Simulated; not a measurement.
# CH6F2GeSi at 8 levels of theory: results, times and hardware

CH6F2GeSi (SMILES [CH3][GeH]([F])[SiH2]F) has 11 atoms, and is taken here as neutral and with spin multiplicity 1. A run at the CCSD(T)/def2-TZVPP level (267 basis functions) finished in 7.0 s, on one NVIDIA H100 GPU and 2 threads of an AMD EPYC 7R13 (Zen 3). Every run below took under a minute.

Neighbour distances include: Ge–Si 2.40 Å, Ge–F 1.76 Å, Ge–C 1.94 Å, Si–F 1.61 Å. Single points, run with an electronic-structure code.

| Method | Basis | Energy (hartree) | Correlation energy (hartree) | HOMO–LUMO gap (eV) | Dipole (D) | Wall time | Hardware | Notes |
| --- | --- | --- | --- | --- | --- | --- | --- | --- |
| PBE-D4 | def2-TZVPP (267 functions) | −2607.40805 | – | 5.33 | 2.30 | 3.9 s | 2 threads, AMD EPYC 7R13 (Zen 3) | also forces |
| r²SCAN-D4 | def2-TZVPP (267 functions) | −2607.98025 | – | 5.95 | 2.38 | 7.5 s | 2 threads, AMD EPYC 7R13 (Zen 3) | also forces |
| B3LYP-D4 | def2-TZVPP (267 functions) | −2608.20797 | – | 7.02 | 2.45 | 8.0 s | 2 threads, AMD EPYC 7R13 (Zen 3) | also forces |
| PBE0-D4 | def2-TZVPP (267 functions) | −2607.49993 | – | 7.42 | – | 5.5 s | 2 threads, AMD EPYC 7R13 (Zen 3) |  |
| ωB97M-V | def2-TZVPP (267 functions) | −2607.90222 | – | 11.22 | 2.44 | 18 s | 2 threads, AMD EPYC 7R13 (Zen 3) | also forces |
| B2PLYP | def2-TZVPP (267 functions) | −2607.48810 | – | – | – | 9.5 s | 2 threads, AMD EPYC 7R13 (Zen 3) | 17 frozen orbitals |
| MP2 | def2-QZVPP (510 functions) | −2606.21942 | −1.38815 | – | – | 4.4 s | 1 × NVIDIA H100 + 2 threads, AMD EPYC 7R13 (Zen 3) | 17 frozen orbitals |
| CCSD(T) | def2-TZVPP (267 functions) | −2605.89209 | −1.12382 | – | – | 7.0 s | 1 × NVIDIA H100 + 2 threads, AMD EPYC 7R13 (Zen 3) | 17 frozen orbitals |

On like hardware and at like settings, r²SCAN-D4/def2-TZVPP took about 1.9 times as long as PBE-D4/def2-TZVPP, and ωB97M-V/def2-TZVPP about 4.7 times. No ratio to PBE-D4/def2-TZVPP is drawn for some of the others, since the runs differ in hardware or settings.

Neighbour distances at the start include: Ge–Si 2.40 Å, Ge–F 1.78 Å, Ge–C 1.96 Å, Si–F 1.65 Å. Geometry optimisation, run with an electronic-structure code. Settings: def2-TZVP (214 functions). PBE0-D4 took 37 s on one NVIDIA H100 GPU and 2 threads of an AMD EPYC 7R13 (Zen 3). Result: energy −2607.49822 hartree, dipole 2.46 D.

The CCSD(T)/def2-TZVPP run was launched with `dft run in.yaml --threads 2 --pin off --events-out ev --progress --plain --max-ram 22528MiB --backend cuda --devices 0, --max-vram 18GiB`.

Times are wall-clock times, each measured once on a host shared with other jobs, which makes it rough. Other jobs may have used the GPU too. The program was a development build of December 2026, and later builds may differ in speed. Unless noted, its times include a search for a lower state from other starts. The results hold for the settings shown, and need not be converged.
